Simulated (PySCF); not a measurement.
# C4H12N2P2 at 2 levels of theory: results, times and hardware

C4H12N2P2 (SMILES CN1CCN(C)P1P) has 20 atoms, and is taken here as neutral and with spin multiplicity 1. An NMR calculation at the PBE0/pcSseg-1 level (210 basis functions) finished in 30 s in PySCF, on 1 thread of an Arm Neoverse V2. Every run below took under a minute.

Neighbour distances include: P–P 2.30 Å, P–N 1.72 Å, C–N 1.44 to 1.45 Å, C–C 1.52 Å. TDDFT calculation with polarisability, computed with PySCF 2.14.0 (with in-house routines). Settings: def2-SVPD (264 functions); density fitting; continuum solvent, tetrahydrofuran. CAM-B3LYP (6 singlets) took 58 s on 1 thread of an Arm Neoverse V2. Result: lowest singlet excitation 4.63 eV, HOMO–LUMO gap 7.86 eV.

The geometry is the same as above. NMR calculation, computed with PySCF 2.14.0 (with in-house routines). Settings: pcSseg-1 (210 functions); density fitting; continuum solvent, water. PBE0 took 30 s on 1 thread of an Arm Neoverse V2. Result: mean C shielding 138.5 ppm, mean H shielding 28.66 ppm, HOMO–LUMO gap 5.82 eV.

Each time is the wall time of a single run on a shared host, where other jobs can slow it. Results belong to these settings; their convergence is not shown here.
